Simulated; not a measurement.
The cost of calculations on B9N9H24

B9N9H24 has 42 atoms, and is taken here with a charge of +1 and with spin multiplicity 2. A run at the PBE0-D4/def2-TZVP level (702 basis functions) finished in 23 s, on one NVIDIA H100 GPU and 2 threads of an AMD EPYC 7R13 (Zen 3). Every run below took under a minute.

Neighbour distances: B–N 1.57 to 1.62 Å, N–H 1.03 Å, B–H 1.23 Å. Single points, run with an electronic-structure code. Settings: def2-TZVP (702 functions); unrestricted; no search from other starts; density fitting. Hardware for each run: one NVIDIA H100 GPU and 2 threads of an AMD EPYC 7R13 (Zen 3).

Method   Energy (hartree)  Wall time  Notes
PBE-D4   −730.54388        16 s       started from an earlier run
LC-ωPBE  −730.97244        18 s       started from an earlier run
PBE0-D4  −730.63249        23 s

No ratio to PBE-D4 is drawn for LC-ωPBE or PBE0-D4, because of different settings or a start from an earlier run.

The PBE0-D4 run was launched with:
    dft run in.yaml --threads 2 --pin off --events-out ev --progress --plain --max-ram 32768MiB --backend cuda --devices 0, --max-vram 18GiB

Times are wall-clock times, each measured once on a host shared with other jobs, which makes it rough. Other jobs may have used the GPU too. The times of the program are those of a development build of December 2026. The results hold for the settings shown, and need not be converged.
